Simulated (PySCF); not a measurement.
# ZrHCl4F: results and run times by method

ZrHCl4F has 7 atoms, and is taken here as neutral and with spin multiplicity 1. A run at the CCSD(T)/def2-SVP level (122 basis functions) finished in 3.3 min in PySCF, on 2 threads of an Intel Xeon Platinum 8488C (Sapphire Rapids). Every run below took under five minutes.

Neighbour distances: Zr–Cl 2.31 to 2.66 Å, Zr–F 2.10 Å, Zr–H 2.36 Å, Cl–H 1.50 Å. The geometry comes from a search for a transition state. Single points, computed with PySCF 2.14.0. Settings: density fitting; core potential. Each run used 2 threads of an Intel Xeon Platinum 8488C (Sapphire Rapids).

| Method | Basis | Energy (hartree) | Correlation energy (hartree) | HOMO–LUMO gap (eV) | Dipole (D) | Wall time | Notes |
| --- | --- | --- | --- | --- | --- | --- | --- |
| PBE-D4 | def2-TZVPP (269 functions) | −1987.91351 | – | 4.52 | 0.91 | 26 s |  |
| SVWN5 | def2-TZVPP (269 functions) | −1982.08645 | – | 4.46 | 0.88 | 18 s |  |
| r²SCAN-D4 | def2-TZVPP (269 functions) | −1988.60749 | – | 4.98 | 0.99 | 38 s |  |
| B3LYP-D4 | def2-TZVPP (269 functions) | −1988.82027 | – | 6.17 | 0.99 | 24 s |  |
| PBE0-D4 | def2-TZVPP (269 functions) | −1988.02661 | – | 6.64 | 1.03 | 17 s |  |
| ωB97M-V | def2-TZVPP (269 functions) | −1988.53237 | – | 10.92 | 1.14 | 95 s |  |
| B2PLYP | def2-TZVPP (269 functions) | −1988.07741 | – | – | – | 26 s | 21 frozen orbitals |
| MP2 | def2-TZVPP (269 functions) | −1986.35351 | −1.38738 | – | – | 8.4 s | 21 frozen orbitals |
| CCSD(T) | def2-SVP (122 functions) | −1985.26004 | −1.05848 | – | – | 3.3 min | 21 frozen orbitals |

With matching settings and hardware, ωB97M-V/def2-TZVPP took about 3.7 times as long as PBE-D4/def2-TZVPP, B2PLYP/def2-TZVPP about as long and MP2/def2-TZVPP about 0.33 times. A ratio under one can come from fewer iterations or a quieter host. No ratio to PBE-D4/def2-TZVPP is drawn for CCSD(T)/def2-SVP, since the runs differ in settings.

The CCSD(T)/def2-SVP run was launched with `python input.py`.

Each time is the wall time of a single run on a host shared with other jobs, which makes it rough. The results hold for the settings shown, and need not be converged.
